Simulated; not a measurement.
Timings for As2S3: PBE, PBE0 and more

As2S3 has 5 atoms, and is taken here as neutral and with spin multiplicity 3, which need not be its ground state. A run at the PBE0-D4/def2-TZVP level (207 basis functions) took 12 s, on 4 threads of an Arm Neoverse V1, building on an earlier run.

Neighbour distances: As–As 2.47 Å, As–S 2.25 to 2.26 Å, S–S 2.51 Å. Single points, computed with an electronic-structure code. Settings: unrestricted; no search from other starts. Hardware for each run: 4 threads of an Arm Neoverse V1.

Method        Basis                      Energy (hartree)  Wall time  Notes
PBE-D4        def2-TZVP (207 functions)  −5665.25648       4.6 s      started from an earlier run
r²SCAN-D4     def2-TZVP (207 functions)  −5666.31193       14 s       started from an earlier run
HF            6-31G (93 functions)       −5660.10872       3.2 s
CAM-B3LYP-D4  def2-TZVP (207 functions)  −5666.65725       21 s       started from an earlier run
PBE0-D4       def2-TZVP (207 functions)  −5665.45188       12 s       started from an earlier run
r²SCANh-D4    def2-TZVP (207 functions)  −5666.28848       17 s       started from an earlier run

No ratio to PBE-D4/def2-TZVP is drawn for the higher levels, because of a start from an earlier run.

The PBE0-D4/def2-TZVP run was launched with:
    dft run in.yaml --threads 4 --pin off --events-out ev --progress --plain --max-ram 4787MiB

Each time is the wall time of a single run on a host shared with other jobs, which makes it rough. The times of the program are those of a development build of December 2026. The results hold for the settings shown, and need not be converged.
